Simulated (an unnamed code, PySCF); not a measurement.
# How long does CCSD(T) take for C7H6ClF?

C7H6ClF (SMILES Cc1ccc(F)cc1Cl) has 15 atoms, and is taken here as neutral and with spin multiplicity 1. A run at the CCSD(T)/def2-SVP level (160 basis functions) finished in 34 s in the unnamed code, on 2 threads of an Intel Xeon 6975P-C (Granite Rapids). Every run below took under a minute.

Neighbour distances: C–Cl 1.74 Å, C–F 1.34 Å, C–C 1.39 to 1.50 Å, C–H 1.09 to 1.10 Å. Single points, computed with the unnamed code. Each run used 2 threads of an Intel Xeon 6975P-C (Granite Rapids).

| Method | Basis | Energy (hartree) | Correlation energy (hartree) | Wall time | Notes |
| --- | --- | --- | --- | --- | --- |
| MP2 | def2-TZVPP (374 functions) | −829.20604 | −1.54993 | 19 s | 13 frozen orbitals |
| CCSD(T) | def2-SVP (160 functions) | −828.41866 | −1.33780 | 34 s | 13 frozen orbitals |

No ratio is drawn from the two times, since the runs differ in settings.

Another geometry was used too. Neighbour distances: C–Cl 1.73 Å, C–F 1.35 Å, C–C 1.38 to 1.49 Å, C–H 1.08 to 1.09 Å. TDDFT calculation with polarisability, computed with PySCF 2.14.0 (with in-house routines). Settings: def2-SVPD (238 functions); density fitting; PBE0 (6 singlets and 2 triplets). Result: lowest singlet excitation 5.21 eV, HOMO–LUMO gap 6.33 eV.

Neighbour distances: C–Cl 1.73 Å, C–F 1.35 Å, C–C 1.38 to 1.49 Å, C–H 1.08 to 1.09 Å. Single point, computed with the unnamed code. Settings: def2-SVP (160 functions); no search from other starts. r²SCAN-D4 took 2.5 s on 2 threads of an Intel Xeon 6975P-C (Granite Rapids). Result: energy −829.75816 hartree, HOMO–LUMO gap 4.81 eV.

The CCSD(T)/def2-SVP run was launched with `dft run input.yaml --threads 2 --pin off --max-ram 5220MiB --events-out events.jsonl --progress --plain --runs-dir runs`.

Times are wall-clock times, each measured once on a host shared with other jobs, which makes it rough. The times of the unnamed code are those of a development build of December 2026. Unless noted, its times include a search for a lower state from other starts. The results hold for the settings shown, and need not be converged.
